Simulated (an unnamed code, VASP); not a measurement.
# Hf8HO15: results and run times by method

The system is a supercell of composition Hf8HO15 with a charge of −1 per cell. A run at the HSE06 level (24 atoms, 1×1×1 shifted k mesh) took 50 s in the unnamed code, on 8 threads of an Intel Xeon 6975P-C (Granite Rapids), building on an earlier run.

Cell: 24 atoms, edges of 7.471, 6.784 and 7.336 Å, angles of 63.8°, 65.7° and 61.7°, 11.83 Å³ per atom. Single points with forces, computed with the unnamed code. Settings: a 1×1×1 shifted k mesh; spin-polarised; total moment held. Hardware for each run: 8 threads of an Intel Xeon 6975P-C (Granite Rapids).

| Method | Basis | Gap (eV) | Largest force (eV/Å) | Net moment (μB) | Wall time | Notes |
| --- | --- | --- | --- | --- | --- | --- |
| PBE | PAW (an earlier set), 550 eV | 0.21 | 0.020 | 2.00 | 5.1 s |  |
| r²SCAN | PAW (an earlier set), 500 eV | 0.38 | 0.199 | 2.00 | 10 s |  |
| HSE06 | PAW (an earlier set), 420 eV | 0.99 | 0.272 | 2.00 | 50 s | started from an earlier run; also populations, field gradients and analysis of states |

No ratio to PBE is drawn for r²SCAN or HSE06, since the runs differ in settings. At one k point in this cell, the results of HSE06 may be off.

Cell: 24 atoms, edges of 7.471, 6.784 and 7.336 Å, angles of 63.8°, 65.7° and 61.7°, 11.83 Å³ per atom. Its atoms' positions may differ from those above. Single points with forces and stress, computed with VASP 6.6.1. Settings: a 1×1×1 shifted k mesh; no spin polarisation.

| Method | Basis | Largest force (eV/Å) | Notes |
| --- | --- | --- | --- |
| PBE | PAW (H, Hf_pv, O), 520 eV | 0.390 |  |
| r²SCAN | PAW (H, Hf_pv, O), 580 eV | 0.253 | symmetry off |
| HSE06 | PAW (H, Hf_pv, O), 520 eV | 0.340 | PRECFOCK = Fast; symmetry off; also fields on a grid |

The HSE06 (unnamed code) run was launched with `dft run input.yaml --threads 8 --pin off --max-ram 18841MiB --backend cpu --events-out ev --progress --plain --runs-dir out`.

Each time is the wall time of a single run on a host shared with other jobs, which makes it rough. The unnamed code was a development build of December 2026, and later builds may differ in speed. With spin, its times can include a search for a lower state. Gaps lie between the cell's highest filled and lowest empty level on the k mesh. The 1×1×1 mesh is coarse, and a denser one would cost more. Results belong to these settings; their convergence is not shown here.
